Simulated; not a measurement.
# Timings for CH3OSe: PBE, CCSD(T) and more

CH3OSe has 6 atoms, and is taken here with a charge of +1 and with spin multiplicity 1. A run at the CCSD(T)/def2-TZVPP level (152 basis functions) needed 35 s, on 2 threads of an Arm Neoverse V2. Every run below took under a minute.

Neighbour distances: Se–O 1.59 Å, C–Se 1.90 Å, C–H 1.09 to 1.10 Å. Single points, computed with an electronic-structure code. Settings: def2-TZVPP (152 functions). Hardware for each run: 2 threads of an Arm Neoverse V2.

| Method | Energy (hartree) | Correlation energy (hartree) | HOMO–LUMO gap (eV) | Wall time | Notes |
| --- | --- | --- | --- | --- | --- |
| PBE-D4 | −2515.87874 | – | – | 1.7 s |  |
| r²SCAN-D4 | −2516.28549 | – | – | 3.4 s |  |
| B3LYP-D4 | −2516.39687 | – | – | 2.1 s |  |
| PBE0-D4 | −2515.94240 | – | 3.91 | 1.9 s |  |
| ωB97M-V | −2516.17308 | – | – | 6.5 s |  |
| CCSD(T) | −2514.71216 | −0.72736 | – | 35 s | 11 frozen orbitals |

At the same numerical settings on the same kind of machine, r²SCAN-D4 took about 2.0 times as long as PBE-D4, ωB97M-V about 3.8 times and CCSD(T) about 20 times.

The CCSD(T) run was launched with `dft run in.yaml --threads 2 --pin off --events-out ev --progress --plain --max-ram 4352MiB`.

Each time is the wall time of a single run on a host shared with other jobs, which makes it rough. The times of the program are those of a development build of December 2026. Unless noted, its times include a search for a lower state from other starts. Results belong to these settings; their convergence is not shown here.
